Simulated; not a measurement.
# How long does r²SCAN take for NaAlF4?

The system is a periodic cell of composition NaAlF4. A relaxation of cell and atoms at the r²SCAN+rVV10 level (6 atoms, 6×6×6 k mesh) finished in 71 s, on 2 threads of an AMD EPYC 7R13 (Zen 3). Every run below took under ten minutes.

Starting cell: 6 atoms, edges of 4.782 Å, angles of 96.9°, 116.3° and 115.9°, 13.54 Å³ per atom. Relaxation of cell and atoms, run with an electronic-structure code. Further output: fields on a grid. Settings: plane waves to 500 eV with PAW; a 6×6×6 k mesh; no spin polarisation. r²SCAN+rVV10 took 71 s on 2 threads of an AMD EPYC 7R13 (Zen 3). Result: relaxed volume 12.70 Å³/atom, gap 7.61 eV.

Starting cell: 12 atoms, space group P1, edges of 4.756, 4.893 and 9.562 Å, angles of 96.6°, 115.6° and 116.8°, 13.77 Å³ per atom. Relaxation of cell and atoms, run with an electronic-structure code. Further output: fields on a grid. Settings: plane waves to 420 eV with PAW; a 6×6×6 k mesh; no spin polarisation. PBEsol took 8.3 min on one NVIDIA H100 GPU and 2 threads of an AMD EPYC 7R13 (Zen 3). Result: relaxed volume 13.56 Å³/atom, gap 6.55 eV.

The r²SCAN+rVV10 run was launched with `dft run input.yaml --threads 2 --pin off --max-ram 20275MiB --backend cpu --events-out ev --progress --plain --runs-dir out`.

Each time is the wall time of a single run on a shared host, where other jobs can slow it. Other jobs may have used the GPU too. The program was a development build of December 2026, and later builds may differ in speed. Gaps are read on the k mesh, which can miss the band edges. Results belong to these settings; their convergence is not shown here.
